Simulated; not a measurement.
What PBE and CCSD(T) cost for C2H7AsO

C2H7AsO has 11 atoms, and is taken here as neutral and with spin multiplicity 1. A run at the CCSD(T)/def2-TZVP level (183 basis functions) took 64 s, on 4 threads of an Arm Neoverse V1, building on an earlier run. Every run below took under five minutes.

Neighbour distances include: As–O 1.82 Å, C–O 1.42 Å, C–C 1.51 Å, As–H 1.52 to 1.54 Å. Single points, computed with an electronic-structure code. Settings: def2-TZVP (183 functions); no search from other starts; started from an earlier run. Each run used 4 threads of an Arm Neoverse V1.

Method        Energy (hartree)  Correlation energy (hartree)  HOMO–LUMO gap (eV)  Wall time  Notes
PBE-D4        −2391.04431       –                             4.48                1.5 s
revPBE-D4     −2391.36549       –                             4.54                1.5 s
r²SCAN-D4     −2391.47234       –                             5.02                3.4 s
HF            −2388.91771       –                             13.04               1.8 s
CAM-B3LYP-D4  −2391.62672       –                             9.15                2.4 s
PBE0-D4       −2391.12120       –                             6.73                2.3 s
r²SCANh-D4    −2391.45844       –                             5.85                3.7 s
RPA@PBE       −2390.21984       −1.36127                      –                   3.3 s      12 frozen orbitals
CCSD(T)       −2389.83277       −0.91503                      –                   64 s       12 frozen orbitals

No ratio to PBE-D4 is drawn for the higher levels, because of a start from an earlier run.

The CCSD(T) run was launched with:
    dft run in.yaml --threads 4 --pin off --events-out ev --progress --plain --max-ram 3916MiB

Each time is the wall time of a single run on a shared host, where other jobs can slow it. The program was a development build of December 2026, and later builds may differ in speed. Results belong to these settings; their convergence is not shown here.
